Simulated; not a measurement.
# How long does PBE-QIDH take for C3H3AlF2O2?

C3H3AlF2O2 has 11 atoms, and is taken here with a charge of +1 and with spin multiplicity 2. A run at the PBE-QIDH/def2-SVP level (131 basis functions) needed 4.2 s, on 4 threads of an Arm Neoverse V2. Every run below took under ten seconds.

Neighbour distances include: Al–F 1.65 Å, Al–O 1.81 Å, C–O 1.27 Å, C–C 1.39 Å. Single points, computed with an electronic-structure code. Settings: unrestricted. Each run used 4 threads of an Arm Neoverse V2.
- SVWN5 (def2-TZVP, 272 functions; also forces): 9.0 s; energy −704.34323 hartree
- PBE-QIDH (def2-SVP, 131 functions; 12 frozen orbitals): 4.2 s; energy −707.23868 hartree

No cost ratio is given, since the runs differ in settings.

The PBE-QIDH/def2-SVP run was launched with `dft run in.yaml --threads 4 --pin off --events-out ev --progress --plain --max-ram 11315MiB`.

Times are wall-clock times, each measured once on a shared host, where other jobs can slow it. The program was a development build of December 2026, and later builds may differ in speed. Unless noted, its times include a search for a lower state from other starts. The results hold for the settings shown, and need not be converged.
